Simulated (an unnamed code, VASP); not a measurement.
# The cost of calculations on ScTl2P3

The system is a crystal of composition ScTl2P3. A relaxation of cell and atoms at the r²SCAN+rVV10 level (6 atoms, 6×6×2 k mesh) took 29 min in VASP, with 1 MPI rank on an Intel Xeon (Emerald Rapids).

Starting cell: 6 atoms, space group P3m1, edges of 4.238, 4.238 and 10.229 Å, angles of 90°, 90° and 120°, 26.52 Å³ per atom. Relaxation of cell and atoms, run with VASP 6.6.1. Settings: plane waves to 550 eV with PAW (P, Sc_sv, Tl_d); a 6×6×2 k mesh; no spin polarisation. r²SCAN+rVV10 took 29 min with 1 MPI rank on an Intel Xeon (Emerald Rapids). Result: relaxed volume 26.77 Å³/atom, gap 0.41 eV.

The time of r²SCAN+rVV10 includes a first relaxation with PBE, which took 4.6 min.

Starting cell: 6 atoms, space group P3m1, edges of 4.291, 4.291 and 10.428 Å, angles of 90°, 90° and 120°, 27.71 Å³ per atom. Relaxation of cell and atoms, run with the unnamed code. Settings: plane waves to 420 eV with PAW; a 6×6×2 k mesh; no spin polarisation; PBEsol. Result: relaxed volume 26.52 Å³/atom, gap 0.21 eV.

Each step of the r²SCAN+rVV10 run was launched with `mpirun -np 1 vasp_std > vasp.out`.

Each time is the wall time of a single run on a host shared with other jobs, which makes it rough. The unnamed code was a development build of December 2026. Gaps are read on the k mesh, which can miss the band edges. The results hold for the settings shown, and need not be converged.
